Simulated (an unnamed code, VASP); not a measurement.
# How long does HSE06 take for Ca8O8?

The system is a slab of composition Ca8O8. A run at the HSE06 level (16 atoms, 4×4×1 k mesh) needed 2.0 min in the unnamed code, on 7 threads of an Arm Neoverse V2.

Cell: 16 atoms, edges of 3.371, 3.371 and 29.687 Å, angles of 90°. Single point with forces, populations and analysis of states, computed with the unnamed code. Settings: plane waves to 420 eV with PAW; a 4×4×1 k mesh; no spin polarisation. HSE06 took 2.0 min on 7 threads of an Arm Neoverse V2. Result: gap 4.06 eV, largest force 0.116 eV/Å.

The cell is the same as above. Single point with forces and stress, computed with VASP 6.6.1. Settings: plane waves to 520 eV with PAW (Ca_sv, O); a 6×6×1 k mesh; no spin polarisation; PBEsol. Result: gap 3.09 eV, largest force 0.043 eV/Å.

Each time is the wall time of a single run on a shared host, where other jobs can slow it. The times of the unnamed code are those of a development build of December 2026. Gaps lie between the cell's highest filled and lowest empty level on the k mesh. The results hold for the settings shown, and need not be converged.
